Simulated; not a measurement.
# The cost of calculations on CH5Cl2FGeSi

CH5Cl2FGeSi has 11 atoms, and is taken here as neutral and with spin multiplicity 1. A run at the r²SCAN-D4/def2-SVP level (139 basis functions) finished in 1.9 s, on 2 threads of an AMD EPYC 9R45 (Zen 5). Every run below took under ten seconds.

Neighbour distances include: Ge–Cl 2.17 to 2.41 Å, Ge–Si 2.56 Å, Si–Cl 2.45 Å, Si–F 1.63 Å. No bond of normal length joins CH3Cl2FGeSi, H and H, which come within 0.80 Å. Single points, computed with an electronic-structure code. Each one ran with 2 threads of an AMD EPYC 9R45 (Zen 5).
- r²SCAN-D4 (def2-SVP, 139 functions; no search from other starts): 1.9 s; energy −3427.05451 hartree
- HF (STO-3G, 60 functions): 0.32 s; energy −3384.93095 hartree

No ratio is drawn from the two times, since the runs differ in settings.

The r²SCAN-D4/def2-SVP run was launched with `dft run input.yaml --threads 2 --pin off --max-ram 4350MiB --events-out events.jsonl --progress --plain --runs-dir runs`.

Each time is the wall time of a single run on a host shared with other jobs, which makes it rough. The times of the program are those of a development build of December 2026. Unless noted, its times include a search for a lower state from other starts. The results hold for the settings shown, and need not be converged.
